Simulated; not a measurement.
Pt3H4: results and run times by method

Pt3H4 has 7 atoms, and is taken here as neutral and with spin multiplicity 5, which need not be its ground state. A run at the RPA@PBE/def2-TZVP level (144 basis functions) finished in 7.0 s, on 4 threads of an Arm Neoverse V1, building on an earlier run. Every run below took under a minute.

Neighbour distances: Pt–Pt 2.55 to 2.65 Å, Pt–H 1.53 to 1.77 Å. Single points, computed with an electronic-structure code. Settings: def2-TZVP (144 functions); unrestricted; no search from other starts; core potential; started from an earlier run. Each one ran with 4 threads of an Arm Neoverse V1.

Method     Energy (hartree)  Correlation energy (hartree)  Wall time  Notes
PBE-D4     −360.56188        –                             3.5 s
revPBE-D4  −360.70309        –                             3.5 s
r²SCAN-D4  −360.58363        –                             7.0 s
B3LYP-D4   −360.54203        –                             5.5 s
PBE0-D4    −360.37447        –                             5.5 s
ωB97M-V    −360.07141        –                             27 s
RPA@PBE    −359.25841        −1.88075                      7.0 s      no frozen orbitals

No ratio to PBE-D4 is drawn for the higher levels, because of a start from an earlier run.

The RPA@PBE run was launched with:
    dft run in.yaml --threads 4 --pin off --events-out ev --progress --plain --max-ram 3916MiB

Each time is the wall time of a single run on a host shared with other jobs, which makes it rough. The program was a development build of December 2026, and later builds may differ in speed. Results belong to these settings; their convergence is not shown here.
